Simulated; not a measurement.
# What HF and r²SCAN cost for ZrHSeCl3

ZrHSeCl3 has 6 atoms, and is taken here as neutral and with spin multiplicity 1. A run at the r²SCAN-D4/def2-SVP level (122 basis functions) finished in 1.7 s, on 2 threads of an Intel Xeon 6975P-C (Granite Rapids). Every run below took under ten seconds.

Neighbour distances: Zr–Se 2.58 Å, Zr–Cl 2.28 to 2.59 Å, Se–Cl 2.22 Å, Zr–H 1.76 Å. Single points, computed with an electronic-structure code. Each one ran with 2 threads of an Intel Xeon 6975P-C (Granite Rapids).

| Method | Basis | Energy (hartree) | HOMO–LUMO gap (eV) | Wall time | Notes |
| --- | --- | --- | --- | --- | --- |
| r²SCAN-D4 | def2-SVP (122 functions) | −3829.20418 | 2.42 | 1.7 s | no search from other starts; core potential |
| HF | STO-3G (73 functions) | −7241.43243 | – | 1.5 s |  |

No cost ratio is given, since the runs differ in settings.

The r²SCAN-D4/def2-SVP run was launched with `dft run input.yaml --threads 2 --pin off --max-ram 5220MiB --events-out events.jsonl --progress --plain --runs-dir runs`.

Times are wall-clock times, each measured once on a host shared with other jobs, which makes it rough. The times of the program are those of a development build of December 2026. Unless noted, its times include a search for a lower state from other starts. Results belong to these settings; their convergence is not shown here.
